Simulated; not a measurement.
# The cost of calculations on H3SeSO

H3SeSO (SMILES S[OH+][SeH]) has 6 atoms, and is taken here with a charge of +1 and with spin multiplicity 1. A run at the CCSD(T)/def2-TZVPP level (163 basis functions) needed 48 s, on 2 threads of an Arm Neoverse V1. Every run below took under a minute.

Neighbour distances include: Se–O 1.91 Å, S–O 1.73 Å, Se–H 1.47 Å, S–H 1.35 Å. Single points, computed with an electronic-structure code. Settings: def2-TZVPP (163 functions). Each one ran with 2 threads of an Arm Neoverse V1.
- PBE-D4: 1.6 s; energy −2875.84689 hartree
- r²SCAN-D4: 3.9 s; energy −2876.36988 hartree
- B3LYP-D4: 2.8 s; energy −2876.51381 hartree
- PBE0-D4: 2.7 s; energy −2875.94841 hartree, HOMO–LUMO gap 4.08 eV
- ωB97M-V: 9.0 s; energy −2876.27045 hartree
- CCSD(T) (15 frozen orbitals): 48 s; energy −2874.41808 hartree, correlation energy −0.73482 hartree

With matching settings and hardware, r²SCAN-D4 took about 2.4 times as long as PBE-D4, ωB97M-V about 5.6 times and CCSD(T) about 30 times.

The CCSD(T) run was launched with `dft run in.yaml --threads 2 --pin off --events-out ev --progress --plain --max-ram 4352MiB`.

Each time is the wall time of a single run on a shared host, where other jobs can slow it. The times of the program are those of a development build of December 2026. Unless noted, its times include a search for a lower state from other starts. The results hold for the settings shown, and need not be converged.
